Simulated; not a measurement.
# How long does CCSD(T) take for C2H3NSi?

C2H3NSi has 7 atoms, and is taken here as neutral and with spin multiplicity 1. A run at the CCSD(T)/def2-TZVPP level (177 basis functions) took 37 s, on 2 threads of an Arm Neoverse V1. Every run below took under a minute.

Neighbour distances: Si–C 1.72 Å, C–N 1.17 to 1.36 Å, Si–H 1.47 Å, C–H 1.09 Å. Single points, computed with an electronic-structure code. Settings: def2-TZVPP (177 functions). Each run used 2 threads of an Arm Neoverse V1.

| Method | Energy (hartree) | Correlation energy (hartree) | HOMO–LUMO gap (eV) | Wall time | Notes |
| --- | --- | --- | --- | --- | --- |
| PBE-D4 | −421.89810 | – | – | 1.9 s |  |
| r²SCAN-D4 | −422.10114 | – | – | 4.2 s |  |
| B3LYP-D4 | −422.24141 | – | – | 2.6 s |  |
| PBE0-D4 | −421.92496 | – | 4.66 | 2.7 s |  |
| ωB97M-V | −422.13782 | – | – | 8.5 s |  |
| CCSD(T) | −421.48258 | −0.66481 | – | 37 s | 8 frozen orbitals |

With matching settings and hardware, r²SCAN-D4 took about 2.2 times as long as PBE-D4, ωB97M-V about 4.5 times and CCSD(T) about 19 times.

The CCSD(T) run was launched with `dft run in.yaml --threads 2 --pin off --events-out ev --progress --plain --max-ram 4352MiB`.

Each time is the wall time of a single run on a shared host, where other jobs can slow it. The times of the program are those of a development build of December 2026. Unless noted, its times include a search for a lower state from other starts. Results belong to these settings; their convergence is not shown here.
